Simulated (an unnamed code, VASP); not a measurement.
# Sr2MnO4: results and run times by method

The system is a slab of composition Sr2MnO4. A run at the r²SCAN level (7 atoms, 3×5×1 k mesh) needed 13 min in VASP, with 1 MPI rank on an Intel Xeon Platinum 8488C (Sapphire Rapids).

Starting cell: 7 atoms, edges of 3.813, 3.855 and 20.901 Å, angles of 90°, 90° and 89.7°. Relaxation of the atoms, run with the unnamed code. Further output: DOS, populations and fields on a grid. Settings: plane waves to 420 eV with PAW; a 5×5×1 k mesh; spin-polarised; started from an earlier run; PBE+U (U = 2.89 eV on Mn) on 2 threads of an Arm Neoverse V1. Result: gap 0.03 eV, net moment 3.00 μB.

Another structure of this composition: 7 atoms, edges of 6.738, 3.698 and 16.577 Å, angles of 90°, 90° and 72.7°. Single point with forces and stress, computed with VASP 6.6.1. Settings: plane waves to 580 eV with PAW (Mn_pv, O, Sr_sv); a 3×5×1 k mesh; no spin polarisation. r²SCAN took 13 min with 1 MPI rank on an Intel Xeon Platinum 8488C (Sapphire Rapids). Result: no gap, largest force 7.019 eV/Å.

The forces show that the atoms are well away from equilibrium. The time of r²SCAN includes a first step with PBE, which took 3.8 min.

Each step of the r²SCAN run was launched with `mpirun -np 1 vasp_std > vasp.out`.

Each time is the wall time of a single run on a shared host, where other jobs can slow it. Gaps lie between the cell's highest filled and lowest empty level on the k mesh. Results belong to these settings; their convergence is not shown here.
